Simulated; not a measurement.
# The cost of calculations on C3H5FN2

C3H5FN2 (SMILES FC1=CNCN1) has 11 atoms, and is taken here as neutral and with spin multiplicity 1. A run at the CCSD(T)/def2-TZVPP level (256 basis functions) took 3.5 min, on 4 threads of an Arm Neoverse V2. Every run below took under five minutes.

Neighbour distances include: C–F 1.32 Å, C–N 1.40 to 1.47 Å, C–C 1.33 Å, N–H 1.01 Å. Single points, computed with an electronic-structure code. Each run used 4 threads of an Arm Neoverse V2.

| Method | Basis | Energy (hartree) | Correlation energy (hartree) | HOMO–LUMO gap (eV) | Dipole (D) | Wall time | Notes |
| --- | --- | --- | --- | --- | --- | --- | --- |
| BLYP-D4 | def2-TZVPP (256 functions) | −326.68031 | – | 3.91 | – | 1.9 s |  |
| revPBE-D4 | def2-TZVPP (256 functions) | −326.68508 | – | 4.02 | – | 1.9 s |  |
| B97M-V | def2-TZVPP (256 functions) | −326.70127 | – | 4.53 | – | 8.0 s |  |
| r²SCAN-D4 | def2-TZVPP (256 functions) | −326.58563 | – | 4.71 | 2.44 | 4.4 s | also forces |
| CAM-B3LYP-D4 | def2-TZVPP (256 functions) | −326.62763 | – | 8.19 | – | 3.0 s |  |
| HSE06-D4 | def2-TZVPP (256 functions) | −326.38808 | – | 5.30 | – | 2.8 s |  |
| PBE0-D4 | def2-TZVPP (256 functions) | −326.40450 | – | 6.07 | – | 2.6 s |  |
| PBE-QIDH | def2-TZVPP (256 functions) | −326.34756 | – | – | – | 5.5 s | 6 frozen orbitals |
| MP2 | def2-QZVPP (492 functions) | −326.16144 | −1.22101 | – | – | 24 s | 6 frozen orbitals |
| RPA@PBE | def2-TZVPP (256 functions) | −326.63531 | −1.77409 | – | – | 5.5 s | 6 frozen orbitals |
| CCSD(T) | def2-TZVPP (256 functions) | −326.13642 | −1.21073 | – | – | 3.5 min | 6 frozen orbitals |

At the same numerical settings on the same kind of machine, PBE-QIDH/def2-TZVPP took about 2.8 times as long as BLYP-D4/def2-TZVPP, RPA@PBE/def2-TZVPP about 2.8 times and CCSD(T)/def2-TZVPP about 110 times. No ratio to BLYP-D4/def2-TZVPP is drawn for r²SCAN-D4/def2-TZVPP or MP2/def2-QZVPP, since the runs differ in settings.

The CCSD(T)/def2-TZVPP run was launched with `dft run in.yaml --threads 4 --pin off --events-out ev --progress --plain --max-ram 10444MiB`.

Times are wall-clock times, each measured once on a host shared with other jobs, which makes it rough. The times of the program are those of a development build of December 2026. Unless noted, its times include a search for a lower state from other starts. Results belong to these settings; their convergence is not shown here.
